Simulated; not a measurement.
# The cost of calculations on KCu2S2

The system is a crystal of composition KCu2S2. A relaxation of cell and atoms at the r²SCAN level (5 atoms, 14×14×14 k mesh) finished in 8.0 min, on 1 thread of an Arm Neoverse V1.

Starting cell: 5 atoms, space group I4/mmm, edges of 7.177 Å, angles of 149.1°, 149.1° and 44.3°, 19.50 Å³ per atom. Relaxations of cell and atoms, run with an electronic-structure code. Settings: a 14×14×14 k mesh; no spin polarisation.

| Method | Basis | Relaxed volume (Å³/atom) | Gap (eV) | Wall time | Hardware |
| --- | --- | --- | --- | --- | --- |
| PBE | PAW, 420 eV | 19.73 | none | 2.5 min | 1 thread, Intel Xeon Platinum 8488C (Sapphire Rapids) |
| r²SCAN | PAW, 500 eV | 19.11 | none | 8.0 min | 1 thread, Arm Neoverse V1 |

No ratio is drawn from the two times, since the runs differ in hardware and settings.

The r²SCAN run was launched with `dft run input.yaml --threads 1 --pin off --max-ram 2560MiB --backend cpu --events-out ev --progress --plain --runs-dir out`.

Each time is the wall time of a single run on a shared host, where other jobs can slow it. The times of the program are those of a development build of December 2026. Results belong to these settings; their convergence is not shown here.
